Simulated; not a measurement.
How long does BHLYP take for GeSi2NH7ClF?

GeSi2NH7ClF (SMILES [F][GeH]([Cl])[N]([SiH3])[SiH3]) has 13 atoms, and is taken here as neutral and with spin multiplicity 3, which need not be its ground state. A run at the BHLYP-D3(BJ)/def2-mTZVPP level (200 basis functions) needed 42 s, on 2 threads of an AMD EPYC 7R13 (Zen 3).

Neighbour distances include: Ge–Cl 2.13 Å, Ge–F 1.73 Å, Ge–N 1.81 Å, Si–N 1.74 to 1.75 Å. Single point, run with an electronic-structure code. Settings: def2-mTZVPP (200 functions); unrestricted. BHLYP-D3(BJ) took 42 s on 2 threads of an AMD EPYC 7R13 (Zen 3). Result: energy −3274.92305 hartree.

Another geometry was used too. Neighbour distances: Ge–Cl 2.67 Å, Ge–F 2.16 Å, Ge–N 2.26 Å, Si–N 2.17 to 2.18 Å. No bond of normal length joins its 8 pieces, which come within 1.85 Å. The geometry need not be a minimum. Single point with forces, run with an electronic-structure code. Settings: 6-31G* (128 functions); unrestricted; density fitting; scalar-relativistic. PBE-D3(BJ) took 30 s on 2 threads of an AMD EPYC 7R13 (Zen 3). Result: energy −3293.22702 hartree, dipole 7.29 D.

The BHLYP-D3(BJ)/def2-mTZVPP run was launched with:
    dft run in.yaml --threads 2 --pin off --events-out ev --progress --plain --max-ram 32768MiB --backend cpu

Each time is the wall time of a single run on a host shared with other jobs, which makes it rough. The program was a development build of December 2026, and later builds may differ in speed. Unless noted, its times include a search for a lower state from other starts. Results belong to these settings; their convergence is not shown here.
